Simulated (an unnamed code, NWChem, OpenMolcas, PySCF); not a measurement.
What MP2 cost for AlH5O

AlH5O has 7 atoms, and is taken here as neutral and with spin multiplicity 1.

Neighbour distances: Al–O 1.89 Å, Al–H 1.57 Å, O–H 0.96 Å. Single points, run with the unnamed code. Settings: STO-3G (19 functions). Each run used 1 thread of an Arm Neoverse V2.

Method    Energy (hartree)  Correlation energy (hartree)  Wall time  Notes
SVWN5     −314.94305        –                             0.68 s
revPBE    −316.56246        –                             1.1 s
r²SCAN    −316.58390        –                             2.3 s
HF        −315.73816        –                             0.08 s
BHLYP     −316.61700        –                             1.1 s
HSE06     −316.44321        –                             1.3 s
PBE0      −316.45282        –                             1.1 s
B2PLYP    −316.39492        –                             1.6 s      6 frozen orbitals
MP2       −315.81283        −0.07467                      0.10 s     6 frozen orbitals
RPA@PBE   −315.89829        −0.17286                      1.6 s      6 frozen orbitals
CCSD(T)   −315.84131        −0.10316                      0.12 s     6 frozen orbitals
CCSDT     −315.84152        −0.10337                      0.22 s     6 frozen orbitals
CCSDT(Q)  −315.84152        −0.10337                      0.26 s     6 frozen orbitals
CCSDTQ    −315.84153        −0.10337                      3.6 s      6 frozen orbitals
full CI   −315.84153        –                             10 s       6 frozen orbitals

On like hardware and at like settings, B2PLYP took about 1.5 times as long as revPBE, RPA@PBE about 1.5 times and full CI about 9.7 times. No ratio to revPBE is drawn for some of the others, because of different settings or a very short run. CCSDTQ lies 0.22 millihartree below CCSD(T).

The geometry is the same as above. Single points, run with PySCF 2.14.0. Settings: STO-3G (19 functions). Each run used 1 thread of an Arm Neoverse V2.

Method   Energy (hartree)  Correlation energy (hartree)  HOMO–LUMO gap (eV)  Dipole (D)  Notes
PBE      −316.39298        –                             7.37                5.09
r²SCAN   −316.58389        –                             8.32                5.10
PBE0     −316.45282        –                             10.44               5.07
B2PLYP   −316.39492        –                             –                   –           6 frozen orbitals
MP2      −315.81283        −0.07467                      –                   –           6 frozen orbitals
CISD     −315.83612        −0.09796                      –                   –           6 frozen orbitals
CCSD(T)  −315.84131        −0.10316                      –                   –           6 frozen orbitals
CCSDT    −315.84152        −0.10337                      –                   –           6 frozen orbitals

No ratio to PBE is drawn for the higher levels, because of a very short run. CCSDT lies 0.21 millihartree below CCSD(T).

The geometry is the same as above. Single points, run with NWChem 7.3.0.

Method  Basis                       Energy (hartree)  Correlation energy (hartree)  HOMO–LUMO gap (eV)  Dipole (D)  Hardware                                                     Notes
OPBE    DGauss-TZVP (70 functions)  −320.56803        –                             –                   5.22        1 thread, Intel Xeon Platinum 8275CL (Skylake/Cascade Lake)
TPSS    6-311+G** (82 functions)    −320.71178        –                             4.66                5.17        1 thread, Intel Xeon 6975P-C (Granite Rapids)                also forces
B3LYP   6-31G* (44 functions)       −320.64527        –                             6.38                5.38        1 thread, Intel Xeon 6975P-C (Granite Rapids)                Cartesian functions; also forces
MP2     6-31+G* (50 functions)      −319.90246        −0.24656                      –                   –           1 thread, Intel Xeon 6975P-C (Granite Rapids)                6 frozen orbitals; also forces

No ratio to OPBE/DGauss-TZVP is drawn for TPSS/6-311+G**, B3LYP/6-31G* or MP2/6-31+G*, since the runs differ in hardware and settings.

The geometry is the same as above. Single points, computed with OpenMolcas 26.06. Each one ran with 1 thread of an Arm Neoverse V1.

Method  Basis                     Energy (hartree)  Correlation energy (hartree)  HOMO–LUMO gap (eV)  Dipole (D)  Notes
TPSS    6-311+G** (82 functions)  −320.71178        –                             4.66                5.17        also forces
HF      def2-SVP (57 functions)   −319.54769        –                             13.28               5.48        also forces
PBE0    def2-SVP (57 functions)   −320.30619        –                             6.99                5.39        also forces
MP2     6-31+G* (50 functions)    −319.90246        −0.24656                      –                   –           6 frozen orbitals

No ratio to TPSS/6-311+G** is drawn for PBE0/def2-SVP or MP2/6-31+G*, since the runs differ in settings.

The MP2/6-31+G* (NWChem) run was launched with:
    python run.py

Times are wall-clock times, each measured once on a shared host, where other jobs can slow it. The unnamed code was a development build of December 2026, and later builds may differ in speed. Unless noted, its times include a search for a lower state from other starts. The results hold for the settings shown, and need not be converged.
